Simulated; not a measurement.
How long does CCSD(T) take for BeGeH?

BeGeH has 3 atoms, and is taken here with a charge of +1 and with spin multiplicity 1. A run at the CCSD(T)/def2-QZVPP level (155 basis functions) finished in 7.0 s, on 1 thread of an Arm Neoverse V2. Every run below took under a minute.

Neighbour distances: Be–Ge 2.27 Å, Be–H 1.35 Å. Single points, computed with an electronic-structure code.

Method    Basis                       Energy (hartree)  Correlation energy (hartree)  Wall time  Hardware                         Notes
PBE       6-31G (40 functions)        −2091.26248       –                             14 s       1 thread, Intel Xeon at 2.5 GHz  unrestricted
r²SCAN    6-31G (40 functions)        −2091.57457       –                             23 s       1 thread, Intel Xeon at 2.5 GHz  unrestricted; also forces
HF        6-31G (40 functions)        −2089.92329       –                             12 s       1 thread, Intel Xeon at 2.5 GHz  unrestricted
B3LYP     6-31G (40 functions)        −2091.67869       –                             10 s       1 thread, Intel Xeon at 2.5 GHz  unrestricted
HSE06     6-31G (40 functions)        −2091.32936       –                             8.5 s      1 thread, Intel Xeon at 2.5 GHz  unrestricted
r²SCANh   6-31G (40 functions)        −2091.57174       –                             9.5 s      1 thread, Intel Xeon at 2.5 GHz  unrestricted
B2PLYP    6-31G (40 functions)        −2091.18458       –                             7.0 s      1 thread, Intel Xeon at 2.5 GHz  15 frozen orbitals; unrestricted
MP2       cc-pVDZ (46 functions)      −2090.32961       −0.09557                      7.5 s      1 thread, Intel Xeon at 2.5 GHz  no frozen orbitals; unrestricted
RPA@PBE   6-31G (40 functions)        −2090.03569       −0.12706                      19 s       1 thread, Intel Xeon at 2.5 GHz  15 frozen orbitals; unrestricted
CCSD      6-31G (40 functions)        −2090.13359       −0.21030                      16 s       1 thread, Intel Xeon at 2.5 GHz  9 frozen orbitals; unrestricted
CCSD(T)   def2-TZVPP (81 functions)   −2090.38343       −0.12469                      1.6 s      1 thread, AMD EPYC 7R13 (Zen 3)  15 frozen orbitals
CCSD(T)   def2-QZVPP (155 functions)  −2090.43471       −0.13218                      7.0 s      1 thread, Arm Neoverse V2        15 frozen orbitals
CCSDT     6-31G (40 functions)        −2090.13621       −0.21633                      26 s       1 thread, Intel Xeon at 2.5 GHz  9 frozen orbitals; unrestricted; no search from other starts
CCSDT(Q)  6-31G (40 functions)        −2089.99035       −0.07046                      3.9 s      1 thread, Intel Xeon at 2.5 GHz  15 frozen orbitals
CCSDTQ    6-31G (40 functions)        −2089.99039       −0.07051                      19 s       1 thread, Intel Xeon at 2.5 GHz  15 frozen orbitals
full CI   6-31G (40 functions)        −2089.99039       –                             15 s       1 thread, Intel Xeon at 2.5 GHz  15 frozen orbitals

At the same numerical settings on the same kind of machine, full CI/6-31G took about 3.8 times as long as CCSDT(Q)/6-31G. ⟨S²⟩ of the unrestricted determinant reaches 0.58, against 0.00 for a pure spin state. The T1 diagnostic reaches 0.077, so coupled cluster is less dependable here than usual. A busy host probably lengthened the run of HF/6-31G.

The CCSD(T)/def2-QZVPP run was launched with:
    dft run in.yaml --threads 1 --pin off --events-out ev --progress --plain --max-ram 2393MiB

Each time is the wall time of a single run on a shared host, where other jobs can slow it. The program was a development build of December 2026, and later builds may differ in speed. Unless noted, its times include a search for a lower state from other starts. Results belong to these settings; their convergence is not shown here.
